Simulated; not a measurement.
# What PBE and MP2 cost for LaB6

LaB6 has 7 atoms, and is taken here with a charge of +1 and with spin multiplicity 5, which need not be its ground state. A run at the MP2/def2-TZVP level (226 basis functions) took 16 s, on 4 threads of an Intel Xeon at 2.5 GHz, building on an earlier run. Every run below took under a minute.

Neighbour distances: La–B 2.65 to 2.66 Å, B–B 1.55 to 1.82 Å. Single points, computed with an electronic-structure code. Settings: def2-TZVP (226 functions); unrestricted; no search from other starts; core potential; started from an earlier run. Each run used 4 threads of an Intel Xeon at 2.5 GHz.

| Method | Energy (hartree) | Correlation energy (hartree) | Wall time | Notes |
| --- | --- | --- | --- | --- |
| PBE-D4 | −180.01212 | – | 18 s |  |
| r²SCAN-D4 | −180.14883 | – | 33 s |  |
| B3LYP-D4 | −180.23865 | – | 27 s |  |
| HSE06-D4 | −180.00001 | – | 27 s |  |
| PBE0-D4 | −180.01116 | – | 27 s |  |
| MP2 | −179.49357 | −0.67190 | 16 s | 6 frozen orbitals |

No ratio to PBE-D4 is drawn for the higher levels, because of a start from an earlier run. ⟨S²⟩ of the unrestricted determinant reaches 6.45, against 6.00 for a pure spin state.

The MP2 run was launched with `dft run in.yaml --threads 4 --pin off --events-out ev --progress --plain --max-ram 4787MiB`.

Each time is the wall time of a single run on a shared host, where other jobs can slow it. The times of the program are those of a development build of December 2026. The results hold for the settings shown, and need not be converged.
